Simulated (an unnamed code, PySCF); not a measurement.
# How long does RPA@PBE take for Si5H12?

Si5H12 (SMILES [SiH3][SiH2][SiH]([SiH3])[SiH3]) has 17 atoms, and is taken here as neutral and with spin multiplicity 1. A run at the RPA@PBE/def2-TZVPP level (378 basis functions) took 12 s in the unnamed code, on 4 threads of an Arm Neoverse V2.

Neighbour distances: Si–Si 2.34 Å, Si–H 1.49 Å. Single points, computed with the unnamed code. Each run used 4 threads of an Arm Neoverse V2.

| Method | Basis | Energy (hartree) | Correlation energy (hartree) | HOMO–LUMO gap (eV) | Dipole (D) | Wall time | Notes |
| --- | --- | --- | --- | --- | --- | --- | --- |
| LDA | def2-TZVPP (378 functions) | −1448.79714 | – | 5.26 | – | 2.7 s |  |
| BLYP-D4 | def2-TZVPP (378 functions) | −1454.70053 | – | 5.40 | – | 4.5 s |  |
| B97M-V | def2-TZVPP (378 functions) | −1454.34971 | – | 5.73 | – | 21 s |  |
| r²SCAN-D4 | def2-TZVPP (378 functions) | −1454.57876 | – | 5.80 | 0.11 | 9.5 s | also forces |
| CAM-B3LYP-D4 | def2-TZVPP (378 functions) | −1454.74424 | – | 9.40 | – | 10 s |  |
| HSE06-D4 | def2-TZVPP (378 functions) | −1454.07442 | – | 6.40 | – | 9.5 s |  |
| PBE0-D4 | def2-TZVPP (378 functions) | −1454.10992 | – | 7.14 | – | 9.0 s |  |
| PBE-QIDH | def2-TZVPP (378 functions) | −1453.66522 | – | – | – | 14 s | 25 frozen orbitals |
| MP2 | def2-TZVPP (378 functions) | −1452.33046 | −0.63984 | – | – | 9.5 s | 25 frozen orbitals |
| RPA@PBE | def2-TZVPP (378 functions) | −1452.90740 | −1.30313 | – | – | 12 s | 25 frozen orbitals |
| CCSD(T) | def2-SVP (150 functions) | −1451.81698 | −0.63785 | – | – | 13 s | 25 frozen orbitals |

With matching settings and hardware, PBE-QIDH/def2-TZVPP took about 5.1 times as long as LDA/def2-TZVPP, MP2/def2-TZVPP about 3.6 times and RPA@PBE/def2-TZVPP about 4.3 times. No ratio to LDA/def2-TZVPP is drawn for r²SCAN-D4/def2-TZVPP or CCSD(T)/def2-SVP, since the runs differ in settings.

Another geometry was used too. Neighbour distances: Si–Si 2.34 Å, Si–H 1.50 Å. NMR calculations, computed with PySCF 2.14.0 (with in-house routines). Settings: pcSseg-1 (180 functions); density fitting. Each one ran with 1 thread of an Arm Neoverse V1.

| Method | Mean H shielding (ppm) | HOMO–LUMO gap (eV) |
| --- | --- | --- |
| PBE | 27.50 | 5.54 |
| PBE0 | 27.65 | 7.33 |

The RPA@PBE/def2-TZVPP run was launched with `dft run in.yaml --threads 4 --pin off --events-out ev --progress --plain --max-ram 11315MiB`.

Times are wall-clock times, each measured once on a host shared with other jobs, which makes it rough. The times of the unnamed code are those of a development build of December 2026. Unless noted, its times include a search for a lower state from other starts. Results belong to these settings; their convergence is not shown here.
